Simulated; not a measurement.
# C2H7AlFIn: results and run times by method

C2H7AlFIn has 12 atoms, and is taken here as neutral and with spin multiplicity 1. A run at the r²SCAN-D4/def2-SVP level (121 basis functions) needed 5.4 s, on 2 threads of an Intel Xeon at 2.5 GHz (Skylake/Cascade Lake). Every run below took under ten seconds.

Neighbour distances include: In–Al 2.89 Å, Al–F 1.74 Å, C–C 1.32 Å, Al–H 1.53 to 1.66 Å. No bond of normal length joins C2H4 and InAlH3F, which come within 2.44 Å. Single points, run with an electronic-structure code. Each run used 2 threads of an Intel Xeon at 2.5 GHz (Skylake/Cascade Lake).
- r²SCAN-D4 (def2-SVP, 121 functions; no search from other starts; core potential): 5.4 s; energy −612.60015 hartree
- HF (STO-3G, 58 functions): 2.0 s; energy −6098.71976 hartree

No cost ratio is given, since the runs differ in settings.

The r²SCAN-D4/def2-SVP run was launched with `dft run input.yaml --threads 2 --pin off --max-ram 4350MiB --events-out events.jsonl --progress --plain --runs-dir runs`.

Each time is the wall time of a single run on a shared host, where other jobs can slow it. The times of the program are those of a development build of December 2026. Unless noted, its times include a search for a lower state from other starts. Results belong to these settings; their convergence is not shown here.
